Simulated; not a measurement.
# How long does CCSDT(Q) take for PNH2?

PNH2 has 4 atoms, and is taken here as neutral and with spin multiplicity 3, which need not be its ground state. A run at the CCSDT(Q)/cc-pVTZ level (92 basis functions) finished in 15 s, on one NVIDIA H100 GPU and 2 threads of an AMD EPYC 7R13 (Zen 3). Every run below took under a minute.

Neighbour distances: P–N 1.57 Å, P–H 1.44 Å, N–H 1.02 Å. Single points, computed with an electronic-structure code. Settings: unrestricted.

| Method | Basis | Energy (hartree) | Correlation energy (hartree) | Wall time | Hardware | Notes |
| --- | --- | --- | --- | --- | --- | --- |
| PBE | cc-pVTZ (92 functions) | −397.00279 | – | 1.5 s | 1 × NVIDIA H100 + 2 threads, AMD EPYC 7R13 (Zen 3) |  |
| r²SCAN | cc-pVTZ (92 functions) | −397.17128 | – | 1.5 s | 1 × NVIDIA H100 + 2 threads, AMD EPYC 7R13 (Zen 3) |  |
| HF | cc-pVTZ (92 functions) | −396.28647 | – | 2.1 s | 1 thread, AMD EPYC 7R13 (Zen 3) |  |
| B3LYP | cc-pVTZ (92 functions) | −397.24512 | – | 1.3 s | 1 × NVIDIA H100 + 2 threads, AMD EPYC 7R13 (Zen 3) |  |
| PBE0 | cc-pVTZ (92 functions) | −397.02943 | – | 1.3 s | 1 × NVIDIA H100 + 2 threads, AMD EPYC 7R13 (Zen 3) |  |
| ωB97M-V | cc-pVTZ (92 functions) | −397.17258 | – | 3.2 s | 1 × NVIDIA H100 + 2 threads, AMD EPYC 7R13 (Zen 3) |  |
| B2PLYP | cc-pVTZ (92 functions) | −397.05514 | – | 1.7 s | 1 × NVIDIA H100 + 2 threads, AMD EPYC 7R13 (Zen 3) | 6 frozen orbitals |
| RPA@PBE | cc-pVTZ (92 functions) | −396.83031 | −0.57547 | 1.9 s | 1 × NVIDIA H100 + 2 threads, AMD EPYC 7R13 (Zen 3) | 6 frozen orbitals |
| CCSD(T) | cc-pVTZ (92 functions) | −396.65245 | −0.36598 | 3.8 s | 1 × NVIDIA H100 + 2 threads, AMD EPYC 7R13 (Zen 3) | 6 frozen orbitals |
| CCSD(T) | def2-QZVPP (187 functions) | −396.68966 | −0.38905 | 19 s | 4 threads, Intel Xeon Platinum 8488C (Sapphire Rapids) | 6 frozen orbitals |
| CCSDT(Q) | cc-pVTZ (92 functions) | −396.65515 | −0.36867 | 15 s | 1 × NVIDIA H100 + 2 threads, AMD EPYC 7R13 (Zen 3) | 6 frozen orbitals |

No ratio to PBE/cc-pVTZ is drawn for the higher levels, because of different hardware or settings or searches for a lower state. CCSDT(Q)/cc-pVTZ lies 2.70 millihartree below CCSD(T)/cc-pVTZ. The T1 diagnostic reaches 0.047, so coupled cluster is less dependable here than usual.

The CCSDT(Q)/cc-pVTZ run was launched with `dft run in.yaml --threads 2 --pin off --events-out ev --progress --plain --max-ram 16896MiB --backend cuda --devices 0, --max-vram 18GiB`.

Each time is the wall time of a single run on a host shared with other jobs, which makes it rough. Other jobs may have used the GPU too. The program was a development build of December 2026, and later builds may differ in speed. Unless noted, its times include a search for a lower state from other starts. The results hold for the settings shown, and need not be converged.
